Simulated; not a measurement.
# How long does CCSD(T) take for SiHBr2Cl?

SiHBr2Cl (SMILES Cl[SiH](Br)Br) has 5 atoms, and is taken here as neutral and with spin multiplicity 1. A run at the CCSD(T)/def2-TZVPP level (194 basis functions) needed 90 s, on 4 threads of an Arm Neoverse V1.

Neighbour distances: Si–Br 2.20 Å, Si–Cl 2.03 Å, Si–H 1.47 Å. Single points, run with an electronic-structure code. Each run used 4 threads of an Arm Neoverse V1.

| Method | Basis | Energy (hartree) | Correlation energy (hartree) | HOMO–LUMO gap (eV) | Dipole (D) | Wall time | Notes |
| --- | --- | --- | --- | --- | --- | --- | --- |
| LDA | def2-TZVPP (194 functions) | −5889.01742 | – | 5.61 | – | 1.1 s |  |
| BLYP-D4 | def2-TZVPP (194 functions) | −5898.83183 | – | 5.62 | – | 1.8 s |  |
| B97M-V | def2-TZVPP (194 functions) | −5897.66027 | – | 6.49 | – | 8.5 s |  |
| r²SCAN-D4 | def2-TZVPP (194 functions) | −5898.69663 | – | 6.38 | 0.67 | 5.5 s | also forces |
| BHLYP-D4 | def2-TZVPP (194 functions) | −5898.77317 | – | 10.04 | – | 3.9 s |  |
| HSE06-D4 | def2-TZVPP (194 functions) | −5897.91282 | – | 7.14 | – | 4.1 s |  |
| PBE0-D4 | def2-TZVPP (194 functions) | −5897.91816 | – | 7.92 | – | 3.8 s |  |
| PBE-QIDH | def2-TZVPP (194 functions) | −5897.12871 | – | – | – | 5.5 s | 28 frozen orbitals |
| MP2 | def2-QZVPP (348 functions) | −5895.66611 | −1.52066 | – | – | 15 s | 28 frozen orbitals |
| RPA@PBE | def2-TZVPP (194 functions) | −5895.28521 | −1.31882 | – | – | 4.2 s | 28 frozen orbitals |
| CCSD(T) | def2-TZVPP (194 functions) | −5894.94242 | −0.91747 | – | – | 90 s | 28 frozen orbitals |

With matching settings and hardware, PBE-QIDH/def2-TZVPP took about 5.0 times as long as LDA/def2-TZVPP, RPA@PBE/def2-TZVPP about 3.8 times and CCSD(T)/def2-TZVPP about 82 times. No ratio to LDA/def2-TZVPP is drawn for r²SCAN-D4/def2-TZVPP or MP2/def2-QZVPP, since the runs differ in settings.

The CCSD(T)/def2-TZVPP run was launched with `dft run in.yaml --threads 4 --pin off --events-out ev --progress --plain --max-ram 10444MiB`.

Times are wall-clock times, each measured once on a host shared with other jobs, which makes it rough. The program was a development build of December 2026, and later builds may differ in speed. Unless noted, its times include a search for a lower state from other starts. The results hold for the settings shown, and need not be converged.
